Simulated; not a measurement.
# Timings for LiBS2: PBE, G₀W₀@PBE and more

The system is a crystal of composition LiBS2. A run at the G₀W₀@PBE level (4 atoms, 4×4×4 k mesh) needed 4.8 min, on 2 threads of an Intel Xeon Platinum 8375C (Ice Lake). Every run below took under five minutes.

Cell: 4 atoms, space group R3m, edges of 6.479 Å, angles of 30.1°, 15.16 Å³ per atom. Single points, computed with an electronic-structure code. Settings: no spin polarisation.

| Method | Basis | k mesh | Gap (eV) | Pressure (GPa) | Largest force (eV/Å) | Wall time | Hardware | Notes |
| --- | --- | --- | --- | --- | --- | --- | --- | --- |
| PBE | PAW, 420 eV | 8×8×8 | 1.06 | – | – | 10 s | 4 threads, Arm Neoverse V2 | also fields on a grid and optical spectra |
| r²SCAN | PAW, 500 eV | 8×8×8 | 1.31 | – | – | 21 s | 4 threads, Arm Neoverse V2 | also optical spectra |
| HSE06 | PAW, 420 eV | 6×6×6 | 1.87 | −0.9 | 0.208 | 54 s | 4 threads, Arm Neoverse V2 | also forces, stress and bands on a path |
| G₀W₀@HSE06 | PAW, 420 eV | 4×4×4 | 2.50 | – | – | 2.9 min | 2 threads, Intel Xeon Platinum 8375C (Ice Lake) | 228 empty bands; screening to 140 eV; contour deformation |
| G₀W₀@LDA | PAW, 420 eV | 4×4×4 | 2.04 | – | – | 82 s | 2 threads, Intel Xeon Platinum 8375C (Ice Lake) | 228 empty bands; screening to 140 eV; contour deformation |
| G₀W₀@PBE | PAW, 420 eV | 4×4×4 | 2.16 | – | – | 4.8 min | 2 threads, Intel Xeon Platinum 8375C (Ice Lake) | 419 empty bands; screening to 210 eV; contour deformation |

No ratio to PBE is drawn for the higher levels, since the runs differ in hardware or settings. The 2.50 eV of G₀W₀@HSE06 is a quasiparticle gap; its starting point has 1.89 eV.

The G₀W₀@PBE run was launched with `dft run input.yaml --threads 2 --pin off --max-ram 3686MiB --backend cpu --events-out ev --progress --plain --runs-dir out`.

Times are wall-clock times, each measured once on a host shared with other jobs, which makes it rough. The times of the program are those of a development build of December 2026. Gaps are read on the k mesh, which can miss the band edges. The results hold for the settings shown, and need not be converged.
